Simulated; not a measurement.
# How long does CCSD(T) take for CH6AlFSi2?

CH6AlFSi2 (SMILES FC[SiH]1[AlH][SiH2]1) has 11 atoms, and is taken here as neutral and with spin multiplicity 1. A run at the CCSD(T)/def2-TZVPP level (272 basis functions) needed 4.4 min, on 4 threads of an Arm Neoverse N1. Every run below took under five minutes.

Neighbour distances include: Si–Si 2.33 Å, Al–Si 2.40 to 2.41 Å, Si–C 1.90 Å, C–F 1.39 Å. Single points, computed with an electronic-structure code. Each run used 4 threads of an Arm Neoverse N1.

| Method | Basis | Energy (hartree) | Correlation energy (hartree) | HOMO–LUMO gap (eV) | Dipole (D) | Wall time | Notes |
| --- | --- | --- | --- | --- | --- | --- | --- |
| PBE-D4 | def2-TZVPP (272 functions) | −962.41685 | – | 2.24 | 2.06 | 5.0 s | also forces |
| r²SCAN-D4 | def2-TZVPP (272 functions) | −962.84756 | – | 2.62 | 2.19 | 9.5 s | also forces |
| PBE0-D4 | def2-TZVPP (272 functions) | −962.49905 | – | 3.92 | – | 6.5 s |  |
| ωB97M-V | def2-TZVPP (272 functions) | −962.87190 | – | 7.49 | 2.40 | 27 s | also forces |
| ωB97X-V | def2-TZVPP (272 functions) | −962.81122 | – | 7.94 | – | 17 s |  |
| B2PLYP | def2-TZVPP (272 functions) | −962.53264 | – | – | – | 11 s | 17 frozen orbitals |
| MP2 | def2-QZVPP (504 functions) | −961.41469 | −0.79380 | – | – | 42 s | 17 frozen orbitals |
| CCSD(T) | def2-TZVPP (272 functions) | −961.41513 | −0.82423 | – | – | 4.4 min | 17 frozen orbitals |

With matching settings and hardware, r²SCAN-D4/def2-TZVPP took about 1.9 times as long as PBE-D4/def2-TZVPP, and ωB97M-V/def2-TZVPP about 5.4 times. No ratio to PBE-D4/def2-TZVPP is drawn for the other higher levels, since the runs differ in settings.

The CCSD(T)/def2-TZVPP run was launched with `dft run in.yaml --threads 4 --pin off --events-out ev --progress --plain --max-ram 10444MiB`.

Each time is the wall time of a single run on a shared host, where other jobs can slow it. The times of the program are those of a development build of December 2026. Unless noted, its times include a search for a lower state from other starts. Results belong to these settings; their convergence is not shown here.
